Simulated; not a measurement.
# The cost of calculations on Ru27N

The system is a slab of composition Ru27N. A run at the r²SCAN+rVV10 level (28 atoms, 3×3×1 k mesh) finished in 54 s, on 8 threads of an Intel Xeon 6975P-C (Granite Rapids). Every run below took under a minute.

Cell: 28 atoms, edges of 8.100, 8.100 and 20.777 Å, angles of 90°, 90° and 60°. Single points with forces, computed with an electronic-structure code. Settings: a 3×3×1 k mesh; no spin polarisation.
- PBE-D3(BJ) (plane waves to 420 eV with PAW): 5.4 s on one NVIDIA H100 GPU and 4 threads of an AMD EPYC 7R13 (Zen 3); no gap, largest force 0.936 eV/Å
- PBEsol (plane waves to 420 eV with PAW): 4.6 s on one NVIDIA H100 GPU and 4 threads of an AMD EPYC 7R13 (Zen 3); no gap, largest force 1.181 eV/Å
- r²SCAN+rVV10 (plane waves to 500 eV with PAW): 54 s on 8 threads of an Intel Xeon 6975P-C (Granite Rapids); no gap, largest force 1.121 eV/Å
- r²SCAN+rVV10 (plane waves to 500 eV with PAW): 11 s on one NVIDIA H100 GPU and 4 threads of an AMD EPYC 7R13 (Zen 3); no gap, largest force 1.121 eV/Å

No ratio to PBE-D3(BJ) is drawn for r²SCAN+rVV10 (CPU) or r²SCAN+rVV10 (GPU), since the runs differ in hardware or settings. The forces show that the atoms are well away from equilibrium.

The r²SCAN+rVV10 (CPU) run was launched with `dft run input.yaml --threads 8 --pin off --max-ram 15360MiB --backend cpu --events-out ev --progress --plain --runs-dir out`.

Each time is the wall time of a single run on a shared host, where other jobs can slow it. Other jobs may have used the GPU too. The times of the program are those of a development build of December 2026. The results hold for the settings shown, and need not be converged.
